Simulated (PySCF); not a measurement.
# How long does PBE0 take for C3H9AsBN?

C3H9AsBN has 15 atoms, and is taken here as neutral and with spin multiplicity 1. A TDDFT calculation at the PBE0/def2-SVPD level (210 basis functions) needed 49 s in PySCF, on 1 thread of an Intel Xeon Platinum 8175M (Skylake). Every run below took under five minutes.

Neighbour distances include: C–As 1.97 Å, C–C 1.22 Å, B–N 1.39 Å, B–C 1.53 Å. No bond of normal length joins C2H4BN and CH5As, which come within 2.95 Å. TDDFT calculation with polarisability, run with PySCF 2.14.0 (with in-house routines). Settings: def2-SVPD (210 functions); density fitting; continuum solvent, methanol. CAM-B3LYP (6 singlets) took 83 s on 1 thread of an Intel Xeon at 2.5 GHz. Result: lowest singlet excitation 5.30 eV, HOMO–LUMO gap 8.55 eV.

Another geometry was used too. Neighbour distances include: C–As 1.97 Å, C–C 1.20 Å, B–N 1.39 Å, B–C 1.52 Å. No bond of normal length joins C2H4BN and CH5As, which come within 2.84 Å. TDDFT calculation with polarisability, computed with PySCF 2.14.0 (with in-house routines). Settings: def2-SVPD (210 functions); density fitting. PBE0 (6 singlets and 2 triplets) took 49 s on 1 thread of an Intel Xeon Platinum 8175M (Skylake). Result: lowest singlet excitation 5.24 eV, HOMO–LUMO gap 6.17 eV.

Times are wall-clock times, each measured once on a host shared with other jobs, which makes it rough. Results belong to these settings; their convergence is not shown here.
